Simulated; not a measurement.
CSc at 12 levels of theory: results, times and hardware

CSc has 2 atoms, and is taken here with a charge of +1 and with spin multiplicity 5, which need not be its ground state. A run at the full CI/def2-SVP level (45 basis functions) finished in 3.9 min, on 1 thread of an Intel Xeon at 2.8 GHz. Every run below took under five minutes.

Neighbour distances: Sc–C 1.83 Å. Single points, run with an electronic-structure code. Each one ran with 1 thread of an Intel Xeon at 2.8 GHz.

Method    Basis                     Energy (hartree)  Correlation energy (hartree)  Wall time  Notes
PBE       def2-SVP (45 functions)   −797.90717        –                             6.0 s      unrestricted
r²SCAN    def2-SVP (45 functions)   −798.13587        –                             12 s       unrestricted; also forces
HF        def2-SVP (45 functions)   −797.11096        –                             1.8 s      unrestricted
B3LYP     def2-SVP (45 functions)   −798.19399        –                             4.6 s      unrestricted
ωB97M-V   def2-SVP (45 functions)   −798.12534        –                             22 s       unrestricted; also forces
ωB97X-V   def2-SVP (45 functions)   −798.05750        –                             15 s       unrestricted
B2PLYP    def2-SVP (45 functions)   −797.90552        –                             8.0 s      10 frozen orbitals; unrestricted
MP2       def2-SVPD (54 functions)  −797.33162        −0.22154                      6.0 s      6 frozen orbitals; restricted open-shell; density fitting
RPA@PBE   def2-SVP (45 functions)   −797.28586        −0.21242                      10 s       10 frozen orbitals; unrestricted
CCSD(T)   def2-SVP (45 functions)   −797.21121        −0.10025                      9.5 s      10 frozen orbitals; unrestricted; also forces
CCSDT(Q)  def2-SVP (45 functions)   −797.21223        −0.10127                      16 s       10 frozen orbitals; unrestricted
full CI   def2-SVP (45 functions)   −797.21070        –                             3.9 min    10 frozen orbitals; restricted open-shell

No ratio to PBE/def2-SVP is drawn for the higher levels, because of different settings or searches for a lower state. CCSDT(Q)/def2-SVP lies 1.02 millihartree below CCSD(T)/def2-SVP.

The full CI/def2-SVP run was launched with:
    dft run in.yaml --threads 1 --pin off --events-out ev --progress --plain --max-ram 2393MiB

Each time is the wall time of a single run on a host shared with other jobs, which makes it rough. The program was a development build of December 2026, and later builds may differ in speed. Unless noted, its times include a search for a lower state from other starts. The results hold for the settings shown, and need not be converged.
